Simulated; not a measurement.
# C2H6N2O: results and run times by method

C2H6N2O (SMILES N=COCN) has 11 atoms, and is taken here as neutral and with spin multiplicity 1. A run at the CCSD(T)/def2-TZVPP level (239 basis functions) took 64 s, on 4 threads of an Intel Xeon Platinum 8488C (Sapphire Rapids). Every run below took under five minutes.

Neighbour distances: C–O 1.34 to 1.44 Å, C–N 1.26 to 1.41 Å, N–H 1.00 to 1.02 Å, C–H 1.09 to 1.10 Å. Single points, computed with an electronic-structure code. Each run used 4 threads of an Intel Xeon Platinum 8488C (Sapphire Rapids).

| Method | Basis | Energy (hartree) | Correlation energy (hartree) | HOMO–LUMO gap (eV) | Dipole (D) | Wall time | Notes |
| --- | --- | --- | --- | --- | --- | --- | --- |
| PBE-D4 | def2-TZVPP (239 functions) | −264.33062 | – | 5.64 | 3.71 | 1.4 s | also forces |
| r²SCAN-D4 | def2-TZVPP (239 functions) | −264.49063 | – | 6.22 | 3.74 | 2.1 s | also forces |
| B3LYP-D4 | def2-TZVPP (239 functions) | −264.65051 | – | 7.61 | 3.68 | 2.4 s | also forces |
| PBE0-D4 | def2-TZVPP (239 functions) | −264.33843 | – | 8.24 | – | 1.5 s |  |
| ωB97X-V | def2-TZVPP (239 functions) | −264.55023 | – | 12.60 | – | 3.6 s |  |
| B2PLYP | def2-TZVPP (239 functions) | −264.42930 | – | – | – | 3.0 s | 5 frozen orbitals |
| MP2 | def2-QZVPP (465 functions) | −264.13625 | −1.05217 | – | – | 13 s | 5 frozen orbitals |
| CCSD(T) | def2-TZVPP (239 functions) | −264.12292 | −1.05133 | – | – | 64 s | 5 frozen orbitals |

At the same numerical settings on the same kind of machine, r²SCAN-D4/def2-TZVPP took about 1.5 times as long as PBE-D4/def2-TZVPP, and B3LYP-D4/def2-TZVPP about 1.6 times. No ratio to PBE-D4/def2-TZVPP is drawn for the other higher levels, since the runs differ in settings.

The CCSD(T)/def2-TZVPP run was launched with `dft run in.yaml --threads 4 --pin off --events-out ev --progress --plain --max-ram 10444MiB`.

Each time is the wall time of a single run on a shared host, where other jobs can slow it. The times of the program are those of a development build of December 2026. Unless noted, its times include a search for a lower state from other starts. Results belong to these settings; their convergence is not shown here.
